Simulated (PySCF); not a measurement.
C6H9F at 2 levels of theory: results, times and hardware

C6H9F (SMILES C=CCC=CCF) has 16 atoms, and is taken here as neutral and with spin multiplicity 1. An NMR calculation at the PBE0/pcSseg-1 level (164 basis functions) took 18 s in PySCF, on 1 thread of an Arm Neoverse V1.

Neighbour distances: C–F 1.37 Å, C–C 1.32 to 1.50 Å, C–H 1.08 to 1.10 Å. NMR calculations with field gradients, computed with PySCF 2.14.0 (with in-house routines). Settings: density fitting. Each run used 1 thread of an Arm Neoverse V1.

Method    Basis                        Mean C shielding (ppm)  Mean H shielding (ppm)  HOMO–LUMO gap (eV)  Wall time
PBE0      pcSseg-1 (164 functions)     76.7                    26.72                   7.25                18 s
mPW1PW91  Sadlej pVTZ (249 functions)  87.0                    26.95                   7.08                41 s

No cost ratio is given, since the runs differ in settings.

Times are wall-clock times, each measured once on a host shared with other jobs, which makes it rough. The results hold for the settings shown, and need not be converged.
